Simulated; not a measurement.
# How long does r²SCAN take for GaGe2H3?

GaGe2H3 has 6 atoms, and is taken here as neutral and with spin multiplicity 1. A run at the r²SCAN-D4/def2-SVP level (111 basis functions) needed 1.9 s, on 2 threads of an Arm Neoverse V2. Every run below took under ten seconds.

Neighbour distances: Ge–Ge 2.37 Å, Ga–Ge 2.64 to 2.66 Å, Ga–H 1.63 to 1.64 Å. No bond of normal length joins GaGe2H2 and H, which come within 1.89 Å. Single points, computed with an electronic-structure code. Hardware for each run: 2 threads of an Arm Neoverse V2.
- r²SCAN-D4 (def2-SVP, 111 functions; no search from other starts): 1.9 s; energy −6079.82953 hartree
- HF (STO-3G, 57 functions): 1.2 s; energy −6006.00079 hartree

No ratio is drawn from the two times, since the runs differ in settings.

The r²SCAN-D4/def2-SVP run was launched with `dft run input.yaml --threads 2 --pin off --max-ram 4350MiB --events-out events.jsonl --progress --plain --runs-dir runs`.

Each time is the wall time of a single run on a shared host, where other jobs can slow it. The program was a development build of December 2026, and later builds may differ in speed. Unless noted, its times include a search for a lower state from other starts. Results belong to these settings; their convergence is not shown here.
